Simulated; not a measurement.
# How long does HSE06 take for W24S48O?

The system is a supercell of composition W24S48O. A run at the HSE06 level (73 atoms, 1×1×1 shifted k mesh) finished in 18 s, on one NVIDIA H100 GPU and 4 threads of an AMD EPYC 7R13 (Zen 3), building on an earlier run. Every run below took under a minute.

Cell: 73 atoms, edges of 10.833, 10.833 and 12.165 Å, angles of 90°, 90° and 120°, 16.93 Å³ per atom. Single points with forces, computed with an electronic-structure code. Settings: no spin polarisation. Each one ran with one NVIDIA H100 GPU and 4 threads of an AMD EPYC 7R13 (Zen 3).
- PBE (plane waves to 420 eV with PAW (an earlier set); 2×2×2 shifted mesh; started from an earlier run; also populations and analysis of states): 9.3 s; gap 1.35 eV, largest force 0.064 eV/Å
- r²SCAN (plane waves to 500 eV with PAW (an earlier set); 2×2×2 shifted mesh): 4.5 s; gap 1.47 eV, largest force 0.796 eV/Å
- HSE06 (plane waves to 420 eV with PAW (an earlier set); 1×1×1 shifted mesh; started from an earlier run; also populations and analysis of states): 18 s; gap 2.55 eV, largest force 1.166 eV/Å

No ratio to PBE is drawn for r²SCAN or HSE06, since the runs differ in settings.

Each time is the wall time of a single run on a host shared with other jobs, which makes it rough. Other jobs may have used the GPU too. The program was a development build of December 2026, and later builds may differ in speed. Gaps lie between the cell's highest filled and lowest empty level on the k mesh. The results hold for the settings shown, and need not be converged.
